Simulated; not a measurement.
LiAsH at 10 levels of theory: results, times and hardware

LiAsH has 3 atoms, and is taken here as neutral and with spin multiplicity 2. A run at the CCSD(T)/def2-QZVPP level (154 basis functions) took 42 s, on 1 thread of an Arm Neoverse V2. Every run below took under a minute.

Neighbour distances: Li–As 2.42 Å, As–H 1.54 Å. Single points, computed with an electronic-structure code. Settings: def2-QZVPP (154 functions). Hardware for each run: 1 thread of an Arm Neoverse V2.

Method   Energy (hartree)  Correlation energy (hartree)  Wall time  Notes
BLYP     −2244.07283       –                             10 s       unrestricted
PBE      −2243.66303       –                             8.5 s      unrestricted
B97M-V   −2243.63039       –                             31 s       unrestricted
r²SCAN   −2244.00859       –                             21 s       unrestricted
HF       −2242.27415       –                             12 s       unrestricted
B3LYP    −2244.07741       –                             7.0 s      unrestricted
PBE0     −2243.73121       –                             6.5 s      unrestricted
ωB97M-V  −2243.88543       –                             40 s       unrestricted
B2PLYP   −2243.59535       –                             10 s       15 frozen orbitals; unrestricted
CCSD(T)  −2242.43900       −0.16901                      42 s       15 frozen orbitals; restricted open-shell

No ratio to PBE is drawn for the higher levels, because of different settings or searches for a lower state.

The CCSD(T) run was launched with:
    dft run in.yaml --threads 1 --pin off --events-out ev --progress --plain --max-ram 2393MiB

Each time is the wall time of a single run on a shared host, where other jobs can slow it. The program was a development build of December 2026, and later builds may differ in speed. Unless noted, its times include a search for a lower state from other starts. Results belong to these settings; their convergence is not shown here.
